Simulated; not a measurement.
# The cost of calculations on CuOF

CuOF has 3 atoms, and is taken here as neutral and with spin multiplicity 3, which need not be its ground state. A run at the CCSDT(Q)/def2-SVP level (59 basis functions) finished in 41 s, on one NVIDIA H100 GPU and 2 threads of an AMD EPYC 7R13 (Zen 3).

Neighbour distances: Cu–F 1.72 Å, Cu–O 1.68 Å. Single points, run with an electronic-structure code. Settings: def2-SVP (59 functions).

| Method | Energy (hartree) | Correlation energy (hartree) | Dipole (D) | Wall time | Hardware | Notes |
| --- | --- | --- | --- | --- | --- | --- |
| PBE | −1814.72914 | – | – | 10 s | 1 thread, AMD EPYC 7R13 (Zen 3) | unrestricted |
| r²SCAN | −1815.05680 | – | 1.08 | 12 s | 1 thread, AMD EPYC 7R13 (Zen 3) | unrestricted; also forces |
| HF | −1812.83528 | – | – | 4.0 s | 1 thread, AMD EPYC 7R13 (Zen 3) | unrestricted |
| B3LYP | −1815.17411 | – | – | 12 s | 1 thread, AMD EPYC 7R13 (Zen 3) | unrestricted |
| HSE06 | −1814.69531 | – | – | 11 s | 1 thread, AMD EPYC 7R13 (Zen 3) | unrestricted |
| ωB97M-V | −1814.98058 | – | 2.11 | 28 s | 1 thread, AMD EPYC 7R13 (Zen 3) | unrestricted; also forces |
| B2PLYP | −1814.62215 | – | – | 24 s | 1 thread, AMD EPYC 7R13 (Zen 3) | 11 frozen orbitals; unrestricted |
| RPA@PBE | −1813.66126 | −0.99241 | – | 14 s | 1 thread, AMD EPYC 7R13 (Zen 3) | 11 frozen orbitals; unrestricted |
| CCSDT(Q) | −1813.43199 | −0.67370 | – | 41 s | 1 × NVIDIA H100 + 2 threads, AMD EPYC 7R13 (Zen 3) | 11 frozen orbitals; restricted open-shell |

No ratio to PBE is drawn for the higher levels, because of different hardware or settings or searches for a lower state. The T1 diagnostic reaches 0.090, so coupled cluster is less dependable here than usual.

The CCSDT(Q) run was launched with `dft run in.yaml --threads 2 --pin off --events-out ev --progress --plain --max-ram 23808MiB --backend cuda --devices 0, --max-vram 18GiB`.

Each time is the wall time of a single run on a shared host, where other jobs can slow it. Other jobs may have used the GPU too. The program was a development build of December 2026, and later builds may differ in speed. Unless noted, its times include a search for a lower state from other starts. Results belong to these settings; their convergence is not shown here.
